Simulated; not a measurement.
# C4H5Li: results and run times by method

C4H5Li has 10 atoms, and is taken here as neutral and with spin multiplicity 1. A run at the CCSD(T)/def2-SVP level (90 basis functions) needed 6.3 s, on 2 threads of an Arm Neoverse V1. Every run below took under ten seconds.

Neighbour distances: C–C 1.27 to 1.48 Å, Li–C 1.96 to 2.23 Å, C–H 1.09 to 1.10 Å. Single points, computed with an electronic-structure code. Hardware for each run: 2 threads of an Arm Neoverse V1.

| Method | Basis | Energy (hartree) | Correlation energy (hartree) | HOMO–LUMO gap (eV) | Dipole (D) | Wall time | Notes |
| --- | --- | --- | --- | --- | --- | --- | --- |
| PBE0 | def2-TZVPD (210 functions) | −162.73724 | – | 4.12 | 3.76 | 6.3 s | also forces |
| MP2 | def2-TZVPP (213 functions) | −162.51798 | −0.69787 | – | – | 4.5 s | 4 frozen orbitals |
| CCSD(T) | def2-SVP (90 functions) | −162.25213 | −0.60910 | – | – | 6.3 s | 4 frozen orbitals |

No ratio to PBE0/def2-TZVPD is drawn for MP2/def2-TZVPP or CCSD(T)/def2-SVP, since the runs differ in settings.

The CCSD(T)/def2-SVP run was launched with `dft run input.yaml --threads 2 --pin off --max-ram 4350MiB --events-out events.jsonl --progress --plain --runs-dir runs`.

Each time is the wall time of a single run on a shared host, where other jobs can slow it. The program was a development build of December 2026, and later builds may differ in speed. Unless noted, its times include a search for a lower state from other starts. The results hold for the settings shown, and need not be converged.
